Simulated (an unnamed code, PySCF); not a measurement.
AsNH4: results and run times by method

AsNH4 (SMILES N[AsH2]) has 6 atoms, and is taken here as neutral and with spin multiplicity 1. A run at the CCSD(T)/def2-TZVPP level (135 basis functions) needed 14 s in the unnamed code, on 2 threads of an Intel Xeon Platinum 8375C (Ice Lake).

Neighbour distances: As–N 1.85 Å, As–H 1.52 to 1.54 Å, N–H 1.01 Å. Single points, run with the unnamed code. Each run used 2 threads of an Intel Xeon Platinum 8375C (Ice Lake).

Method        Basis                       Energy (hartree)  Correlation energy (hartree)  HOMO–LUMO gap (eV)  Dipole (D)  Wall time  Notes
LDA           def2-TZVPP (135 functions)  −2289.27561       –                             5.11                –           0.75 s
revPBE-D4     def2-TZVPP (135 functions)  −2292.86134       –                             5.21                –           1.2 s
B97M-V        def2-TZVPP (135 functions)  −2292.62338       –                             5.83                –           4.3 s
r²SCAN-D4     def2-TZVPP (135 functions)  −2293.00352       –                             5.87                1.32        3.0 s      also forces
CAM-B3LYP-D4  def2-TZVPP (135 functions)  −2293.14506       –                             9.72                –           2.0 s
HSE06-D4      def2-TZVPP (135 functions)  −2292.70745       –                             6.68                –           2.0 s
PBE0-D4       def2-TZVPP (135 functions)  −2292.70910       –                             7.46                –           1.3 s
PBE-QIDH      def2-TZVPP (135 functions)  −2292.37713       –                             –                   –           3.0 s      10 frozen orbitals
MP2           def2-QZVPP (266 functions)  −2291.83400       −0.79431                      –                   –           11 s       10 frozen orbitals
RPA@PBE       def2-TZVPP (135 functions)  −2291.75200       −0.79548                      –                   –           2.5 s      10 frozen orbitals
CCSD(T)       def2-TZVPP (135 functions)  −2291.52489       −0.53388                      –                   –           14 s       10 frozen orbitals

On like hardware and at like settings, PBE-QIDH/def2-TZVPP took about 2.5 times as long as revPBE-D4/def2-TZVPP, RPA@PBE/def2-TZVPP about 2.1 times and CCSD(T)/def2-TZVPP about 11 times. No ratio to revPBE-D4/def2-TZVPP is drawn for r²SCAN-D4/def2-TZVPP or MP2/def2-QZVPP, since the runs differ in settings.

Neighbour distances: As–N 1.85 Å, As–H 1.52 to 1.54 Å, N–H 1.01 Å. Single points, computed with PySCF 2.14.0. Settings: def2-TZVPP (135 functions); density fitting. Each one ran with 1 thread of an Intel Xeon Platinum 8259CL (Cascade Lake).

Method     Energy (hartree)  HOMO–LUMO gap (eV)  Dipole (D)  Notes
PBE-D4     −2292.64005       5.18                1.27
r²SCAN-D4  −2293.00361       5.87                1.32
B3LYP-D4   −2293.09873       6.94                1.25
PBE-QIDH   −2292.32957       –                   –           15 frozen orbitals

The CCSD(T)/def2-TZVPP run was launched with:
    dft run in.yaml --threads 2 --pin off --events-out ev --progress --plain --max-ram 4352MiB

Each time is the wall time of a single run on a shared host, where other jobs can slow it. The times of the unnamed code are those of a development build of December 2026. Unless noted, its times include a search for a lower state from other starts. Results belong to these settings; their convergence is not shown here.
